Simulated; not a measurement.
C4H5B2Cl at 2 levels of theory: results, times and hardware

C4H5B2Cl (SMILES BC1=CB(Cl)C=C1) has 12 atoms, and is taken here as neutral and with spin multiplicity 3, which need not be its ground state. A run at the CCSD(T)/def2-SVP level (127 basis functions) needed 45 s, on 2 threads of an Intel Xeon 6975P-C (Granite Rapids). Every run below took under a minute.

Neighbour distances include: B–Cl 1.76 Å, C–C 1.41 to 1.47 Å, B–C 1.53 to 1.56 Å, C–H 1.09 to 1.10 Å. Single points, run with an electronic-structure code. Settings: unrestricted. Each run used 2 threads of an Intel Xeon 6975P-C (Granite Rapids).

Method   Basis                       Energy (hartree)  Correlation energy (hartree)  Wall time  Notes
MP2      def2-TZVPP (298 functions)  −664.26127        −0.95293                      21 s       11 frozen orbitals
CCSD(T)  def2-SVP (127 functions)    −663.79832        −0.86497                      45 s       11 frozen orbitals

No ratio is drawn from the two times, since the runs differ in settings.

The CCSD(T)/def2-SVP run was launched with:
    dft run input.yaml --threads 2 --pin off --max-ram 5220MiB --events-out events.jsonl --progress --plain --runs-dir runs

Each time is the wall time of a single run on a host shared with other jobs, which makes it rough. The program was a development build of December 2026, and later builds may differ in speed. Unless noted, its times include a search for a lower state from other starts. Results belong to these settings; their convergence is not shown here.
